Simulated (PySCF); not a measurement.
# C5H2F4S at 2 levels of theory: results, times and hardware

C5H2F4S (SMILES Fc1cscc1C(F)(F)F) has 12 atoms, and is taken here as neutral and with spin multiplicity 1. An NMR calculation at the PBE0/pcSseg-1 level (187 basis functions) needed 69 s in PySCF, on 1 thread of an AMD EPYC. Every run below took under five minutes.

Neighbour distances: C–S 1.71 Å, C–F 1.33 to 1.34 Å, C–C 1.36 to 1.49 Å, C–H 1.07 Å. NMR calculations, computed with PySCF 2.14.0 (with in-house routines). Settings: density fitting.

| Method | Basis | Mean C shielding (ppm) | Mean H shielding (ppm) | HOMO–LUMO gap (eV) | Wall time | Hardware | Notes |
| --- | --- | --- | --- | --- | --- | --- | --- |
| PBE | 6-311G** (200 functions) | 55.1 | 25.12 | 4.42 | 65 s | 1 thread, Arm Neoverse V2 | also field gradients and a triplet excitation |
| PBE0 | pcSseg-1 (187 functions) | 52.3 | 24.55 | 6.36 | 69 s | 1 thread, AMD EPYC |  |

No cost ratio is given, since the runs differ in hardware and settings.

Each time is the wall time of a single run on a shared host, where other jobs can slow it. Results belong to these settings; their convergence is not shown here.
